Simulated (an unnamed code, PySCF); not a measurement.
# Timings for CH2F3Si: MP2 and more

CH2F3Si (SMILES FC[Si+](F)F) has 7 atoms, and is taken here with a charge of +1 and with spin multiplicity 1. A run at the MP2/def2-TZVPP level (194 basis functions) finished in 6.0 s in the unnamed code, on 1 thread of an Intel Xeon Platinum 8259CL (Cascade Lake).

Neighbour distances: Si–F 1.58 Å, Si–C 1.90 Å, C–F 1.34 Å, C–H 1.12 Å. Single points, run with the unnamed code. Hardware for each run: 1 thread of an Intel Xeon Platinum 8259CL (Cascade Lake).
- PBE0 (def2-TZVPD, 218 functions; also forces): 11 s; energy −627.80585 hartree, HOMO–LUMO gap 7.67 eV
- MP2 (def2-TZVPP, 194 functions; 9 frozen orbitals): 6.0 s; energy −627.23872 hartree, correlation energy −1.00686 hartree
- CCSD(T) (def2-SVP, 84 functions; 9 frozen orbitals): 7.2 s; energy −626.49021 hartree, correlation energy −0.80826 hartree

No ratio to PBE0/def2-TZVPD is drawn for MP2/def2-TZVPP or CCSD(T)/def2-SVP, since the runs differ in settings.

Another geometry was used too. Neighbour distances: Si–F 1.56 Å, Si–C 1.88 Å, C–F 1.34 Å, C–H 1.11 Å. Single points, run with PySCF 2.14.0 (with in-house routines). Settings: density fitting. Hardware for each run: 1 thread of an Arm Neoverse N1.
- BP86-D3(BJ) (6-311+G**, 130 functions): energy −628.22309 hartree, HOMO–LUMO gap 5.10 eV
- M06-L (def2-TZVP, 173 functions): energy −628.20057 hartree, HOMO–LUMO gap 5.82 eV
- PBE0-D3(BJ) (def2-TZVP, 173 functions): energy −627.81074 hartree, HOMO–LUMO gap 7.75 eV

No ratio to BP86-D3(BJ)/6-311+G** is drawn for M06-L/def2-TZVP or PBE0-D3(BJ)/def2-TZVP, since the runs differ in settings.

The MP2/def2-TZVPP run was launched with `dft run input.yaml --threads 1 --pin off --max-ram 2610MiB --events-out events.jsonl --progress --plain --runs-dir runs`.

Times are wall-clock times, each measured once on a host shared with other jobs, which makes it rough. The unnamed code was a development build of December 2026, and later builds may differ in speed. Unless noted, its times include a search for a lower state from other starts. The results hold for the settings shown, and need not be converged.
